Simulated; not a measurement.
# Timings for Co3CdB: PBE and r²SCAN

The system is a crystal of composition Co3CdB. A run at the r²SCAN level (5 atoms, 10×10×10 k mesh) needed 32 s, on 1 thread of an Intel Xeon at 2.5 GHz (Skylake/Cascade Lake). Every run below took under a minute.

Cell: 5 atoms, space group Pm-3m, edges of 3.888 Å, angles of 90°, 11.75 Å³ per atom. Single points with forces and stress, run with an electronic-structure code. Settings: a 10×10×10 k mesh; no spin polarisation. Each one ran with 1 thread of an Intel Xeon at 2.5 GHz (Skylake/Cascade Lake).

| Method | Basis | Gap (eV) | Pressure (GPa) | Wall time |
| --- | --- | --- | --- | --- |
| PBE | PAW, 420 eV | none | −1.4 | 15 s |
| r²SCAN | PAW, 500 eV | none | −7.0 | 32 s |

No ratio is drawn from the two times, since the runs differ in settings.

The r²SCAN run was launched with `dft run input.yaml --threads 1 --pin off --max-ram 2560MiB --backend cpu --events-out ev --progress --plain --runs-dir out`.

Times are wall-clock times, each measured once on a host shared with other jobs, which makes it rough. The times of the program are those of a development build of December 2026. Results belong to these settings; their convergence is not shown here.
